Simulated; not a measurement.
# Timings for C2H8BNNa: r²SCAN, CCSD(T) and more

C2H8BNNa has 13 atoms, and is taken here with a charge of +1 and with spin multiplicity 1. A run at the CCSD(T)/def2-SVP level (111 basis functions) needed 14 s, on 2 threads of an Arm Neoverse V1. Every run below took under a minute.

Neighbour distances include: Na–N 2.54 Å, Na–C 2.84 Å, Na–B 2.69 Å, C–C 1.54 Å. Single points, run with an electronic-structure code. Hardware for each run: 2 threads of an Arm Neoverse V1.

| Method | Basis | Energy (hartree) | Correlation energy (hartree) | Wall time | Notes |
| --- | --- | --- | --- | --- | --- |
| MP2 | def2-TZVPP (268 functions) | −322.16846 | −0.83830 | 6.9 s | 5 frozen orbitals |
| CCSD(T) | def2-SVP (111 functions) | −321.72013 | −0.62294 | 14 s | 5 frozen orbitals |

No ratio is drawn from the two times, since the runs differ in settings.

Another geometry was used too. Neighbour distances include: Na–N 2.47 Å, Na–C 2.68 Å, Na–B 2.45 Å, C–C 1.54 Å. Single point, run with an electronic-structure code. Settings: def2-SVP (111 functions); no search from other starts. r²SCAN-D4 took 2.4 s on 2 threads of an Arm Neoverse V1. Result: energy −322.47667 hartree.

The CCSD(T)/def2-SVP run was launched with `dft run input.yaml --threads 2 --pin off --max-ram 4350MiB --events-out events.jsonl --progress --plain --runs-dir runs`.

Each time is the wall time of a single run on a host shared with other jobs, which makes it rough. The times of the program are those of a development build of December 2026. Unless noted, its times include a search for a lower state from other starts. The results hold for the settings shown, and need not be converged.
